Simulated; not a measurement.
# Al2H2Cl2F2 at 4 levels of theory: results, times and hardware

Al2H2Cl2F2 has 8 atoms, and is taken here as neutral and with spin multiplicity 1. A run at the CCSD(T)/def2-SVP level (110 basis functions) took 7.5 s, on 2 threads of an Arm Neoverse V2.

Neighbour distances: Al–Cl 2.09 to 2.31 Å, Al–Al 3.00 Å, Al–F 1.66 to 1.83 Å, Al–H 1.56 Å. Single points, run with an electronic-structure code. Hardware for each run: 2 threads of an Arm Neoverse V2.

| Method | Basis | Energy (hartree) | Correlation energy (hartree) | HOMO–LUMO gap (eV) | Dipole (D) | Wall time | Notes |
| --- | --- | --- | --- | --- | --- | --- | --- |
| PBE0 | def2-SVPD (164 functions) | −1605.19074 | – | 8.60 | 2.40 | 5.4 s | also forces |
| MP2 | def2-TZVPP (258 functions) | −1604.40266 | −1.04026 | – | – | 6.3 s | 22 frozen orbitals |
| CCSD(T) | def2-SVP (110 functions) | −1603.44835 | −0.82301 | – | – | 7.5 s | 22 frozen orbitals |

No ratio to PBE0/def2-SVPD is drawn for MP2/def2-TZVPP or CCSD(T)/def2-SVP, since the runs differ in settings.

Another geometry was used too. Neighbour distances: Al–Cl 2.01 to 2.21 Å, Al–Al 2.83 Å, Al–F 1.64 to 1.85 Å, Al–H 1.50 to 1.52 Å. Single point, computed with an electronic-structure code. Settings: def2-SVP (110 functions); no search from other starts. r²SCAN-D4 took 2.2 s on 2 threads of an Arm Neoverse V2. Result: energy −1605.68229 hartree, HOMO–LUMO gap 7.59 eV.

The CCSD(T)/def2-SVP run was launched with `dft run input.yaml --threads 2 --pin off --max-ram 5220MiB --events-out events.jsonl --progress --plain --runs-dir runs`.

Each time is the wall time of a single run on a shared host, where other jobs can slow it. The times of the program are those of a development build of December 2026. Unless noted, its times include a search for a lower state from other starts. The results hold for the settings shown, and need not be converged.
